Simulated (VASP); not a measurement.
# Timings for Al30PO48: PBE and r²SCAN

The system is a supercell of composition Al30PO48. A run at the r²SCAN level (79 atoms, 1×1×1 k mesh) needed 20 min in VASP, on one NVIDIA H100 GPU and 1 MPI rank on an AMD EPYC 7R13 (Zen 3).

Cell: 79 atoms, edges of 10.361 Å, angles of 55.3°, 8.87 Å³ per atom. Single points with forces, stress and populations, computed with VASP 6.6.1. Settings: a 1×1×1 k mesh; spin-polarised; total moment held.
- PBE (plane waves to 520 eV with PAW (Al, O, P); also fields on a grid): 33 min with 1 MPI rank on an Intel Xeon Platinum 8259CL (Cascade Lake); pressure −1.1 GPa, largest force 0.063 eV/Å, net moment 1.00 μB
- r²SCAN (plane waves to 580 eV with PAW (Al, O, P)): 20 min on one NVIDIA H100 GPU and 1 MPI rank on an AMD EPYC 7R13 (Zen 3); pressure −9.0 GPa, largest force 0.257 eV/Å, net moment 1.00 μB

No cost ratio is given, since the runs differ in hardware and settings. The time of r²SCAN includes a first step with PBE, which took 4.9 min. A busy host probably lengthened the run of r²SCAN.

Each step of the r²SCAN run was launched with `mpirun -np 1 vasp_gam > vasp.out`.

Times are wall-clock times, each measured once on a host shared with other jobs, which makes it rough. Other jobs may have used the GPU too. The 1×1×1 mesh is coarse, and a denser one would cost more. Results belong to these settings; their convergence is not shown here.
